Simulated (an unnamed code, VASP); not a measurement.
# The cost of calculations on RbCaI3

The system is a crystal of composition RbCaI3. A relaxation of cell and atoms at the r²SCAN+rVV10 level (10 atoms, 4×4×4 k mesh) needed 2.0 min in the unnamed code, on 4 threads of an Arm Neoverse V1.

Starting cell: 10 atoms, space group R-3, edges of 9.200 Å, angles of 53°, 46.01 Å³ per atom. Relaxation of cell and atoms, run with the unnamed code. Settings: plane waves to 500 eV with PAW; a 4×4×4 k mesh; no spin polarisation. r²SCAN+rVV10 took 2.0 min on 4 threads of an Arm Neoverse V1. Result: relaxed volume 46.32 Å³/atom, gap 4.75 eV.

The cell is the same as at the start above. Single point with forces and stress, computed with VASP 6.6.1. Settings: plane waves to 500 eV with PAW (Ca_sv, I, Rb_sv); a 4×4×4 k mesh; no spin polarisation; PBEsol, with 1 MPI rank on an Intel Xeon Platinum 8259CL (Cascade Lake). Result: gap 4.11 eV, pressure 0.0 GPa, largest force 0.009 eV/Å.

The r²SCAN+rVV10 run was launched with `dft run input.yaml --threads 4 --pin off --max-ram 4608MiB --backend cpu --events-out ev --progress --plain --runs-dir out`.

Times are wall-clock times, each measured once on a host shared with other jobs, which makes it rough. The unnamed code was a development build of December 2026, and later builds may differ in speed. Gaps are read on the k mesh, which can miss the band edges. Results belong to these settings; their convergence is not shown here.
